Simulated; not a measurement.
# What BLYP and CCSD(T) cost for Si5Cl2

Si5Cl2 has 7 atoms, and is taken here as neutral and with spin multiplicity 1. A run at the CCSD(T)/def2-SVP level (126 basis functions) needed 28 s, on 4 threads of an Intel Xeon at 2.5 GHz, building on an earlier run. Every run below took under a minute.

Neighbour distances: Si–Cl 2.09 to 2.14 Å, Si–Si 2.28 to 2.70 Å. Single points, run with an electronic-structure code. Settings: no search from other starts. Each run used 4 threads of an Intel Xeon at 2.5 GHz.

| Method | Basis | Energy (hartree) | Correlation energy (hartree) | HOMO–LUMO gap (eV) | Wall time | Notes |
| --- | --- | --- | --- | --- | --- | --- |
| BLYP-D4 | def2-TZVP (259 functions) | −2367.99338 | – | 1.56 | 9.1 s | started from an earlier run |
| revPBE-D4 | def2-TZVP (259 functions) | −2367.54744 | – | 1.54 | 11 s | started from an earlier run |
| r²SCAN-D4 | def2-TZVP (259 functions) | −2367.77321 | – | 1.68 | 19 s | started from an earlier run |
| HF | 6-31G (91 functions) | −2363.29626 | – | 7.21 | 2.6 s |  |
| B3LYP-D4 | 6-31G (91 functions) | −2367.73507 | – | 2.71 | 4.7 s |  |
| BHLYP-D4 | def2-TZVP (259 functions) | −2367.95049 | – | 4.42 | 19 s | started from an earlier run |
| PBE0-D4 | def2-TZVP (259 functions) | −2367.07034 | – | 2.94 | 25 s | started from an earlier run |
| MP2 | def2-TZVP (259 functions) | −2364.60860 | −0.92486 | – | 29 s | 35 frozen orbitals; started from an earlier run |
| RPA@PBE | def2-TZVP (259 functions) | −2365.12201 | −1.53255 | – | 25 s | 35 frozen orbitals; started from an earlier run |
| CCSD(T) | def2-SVP (126 functions) | −2363.67039 | −0.80993 | – | 28 s | 35 frozen orbitals; started from an earlier run |

On like hardware and at like settings, B3LYP-D4/6-31G took about 1.8 times as long as HF/6-31G. No ratio to HF/6-31G is drawn for the other higher levels, since the runs differ in settings.

The CCSD(T)/def2-SVP run was launched with `dft run in.yaml --threads 4 --pin off --events-out ev --progress --plain --max-ram 4787MiB`.

Each time is the wall time of a single run on a shared host, where other jobs can slow it. The program was a development build of December 2026, and later builds may differ in speed. The results hold for the settings shown, and need not be converged.
